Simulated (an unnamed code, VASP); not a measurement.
How long does r²SCAN take for SrCrF4?

The system is a crystal of composition SrCrF4. A run at the r²SCAN level (12 atoms, 5×5×5 k mesh) needed 54 min in VASP, with 1 MPI rank on an AMD EPYC (Zen 5).

Cell: 12 atoms, space group I4/mcm, edges of 6.762 Å, angles of 130.2°, 130.2° and 73°, 14.66 Å³ per atom. Single point with forces, stress and populations, computed with the unnamed code. Settings: plane waves to 420 eV with PAW; a 4×4×4 k mesh; spin-polarised; PBE. Result: gap 2.02 eV, pressure 2.5 GPa, largest force 0.043 eV/Å.

Another cell: 12 atoms, space group I4/mcm, edges of 6.775 Å, angles of 130.5°, 130.5° and 72.6°, 14.64 Å³ per atom. Single point with forces, stress and populations, computed with VASP 6.6.1. Settings: plane waves to 660 eV with PAW (Cr_pv, F, Sr_sv); a 5×5×5 k mesh; spin-polarised. r²SCAN took 54 min with 1 MPI rank on an AMD EPYC (Zen 5). Result: no gap, pressure 2.1 GPa, largest force 0.397 eV/Å.

The time of r²SCAN includes a first step with PBE, which took 15 min.

Each step of the r²SCAN run was launched with:
    mpirun -np 1 vasp_std > vasp.out

Each time is the wall time of a single run on a shared host, where other jobs can slow it. Gaps are read on the k mesh, which can miss the band edges. The results hold for the settings shown, and need not be converged.
